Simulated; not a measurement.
# Timings for Cs3Tl2N: PBE and r²SCAN

The system is a crystal of composition Cs3Tl2N. A run at the r²SCAN level (6 atoms, 6×6×6 k mesh) took 4.6 min, on 1 thread of an Arm Neoverse N1.

Cell: 6 atoms, space group R3m, edges of 8.036 Å, angles of 70.5°, 74.43 Å³ per atom. Single points with forces and stress, run with an electronic-structure code. Settings: a 6×6×6 k mesh; no spin polarisation. Hardware for each run: 1 thread of an Arm Neoverse N1.
- PBE (plane waves to 420 eV with PAW; also DOS, populations and fields on a grid): 7.1 min; no gap, pressure 0.0 GPa, largest force 0.002 eV/Å
- r²SCAN (plane waves to 500 eV with PAW): 4.6 min; no gap, pressure −0.2 GPa, largest force 0.410 eV/Å

No ratio is drawn from the two times, since the runs differ in settings.

The r²SCAN run was launched with `dft run input.yaml --threads 1 --pin off --max-ram 2560MiB --backend cpu --events-out ev --progress --plain --runs-dir out`.

Each time is the wall time of a single run on a shared host, where other jobs can slow it. The program was a development build of December 2026, and later builds may differ in speed. Results belong to these settings; their convergence is not shown here.
